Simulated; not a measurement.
# Si96C95O at 2 levels of theory: results, times and hardware

The system is a supercell of composition Si96C95O. A run at the HSE06 level (192 atoms, 1×1×1 shifted k mesh) took 84 s, on one NVIDIA GB200 GPU and 8 threads of an Arm Neoverse V2. Every run below took under five minutes.

Cell: 192 atoms, edges of 12.312, 15.994 and 10.076 Å, angles of 90°, 10.33 Å³ per atom. Single point with forces, populations and analysis of states, run with an electronic-structure code. Settings: plane waves to 420 eV with PAW; a 1×1×1 shifted k mesh; no spin polarisation; symmetry off. HSE06 took 84 s on one NVIDIA GB200 GPU and 8 threads of an Arm Neoverse V2. Result: gap 0.67 eV, largest force 0.205 eV/Å.

Starting cell: 192 atoms, edges of 12.312, 15.994 and 10.076 Å, angles of 90°, 10.33 Å³ per atom. Its atoms' positions may differ from those above. Relaxation of the atoms, computed with an electronic-structure code. Further output: populations. Settings: plane waves to 420 eV with PAW; a 1×1×1 shifted k mesh; no spin polarisation; symmetry off. PBEsol took 12 s on one NVIDIA GB200 GPU and 8 threads of an Arm Neoverse V2. Result: gap 0.42 eV.

The HSE06 run was launched with `dft run in.yaml --threads 8 --pin off --max-ram 118750MiB --runs-dir r --events-out ev --progress --plain --backend cuda --devices 0, --max-vram 170GiB`.

Times are wall-clock times, each measured once on a host shared with other jobs, which makes it rough. Other jobs may have used the GPU too. The program was a development build of December 2026, and later builds may differ in speed. Gaps lie between the cell's highest filled and lowest empty level on the k mesh. The results hold for the settings shown, and need not be converged.
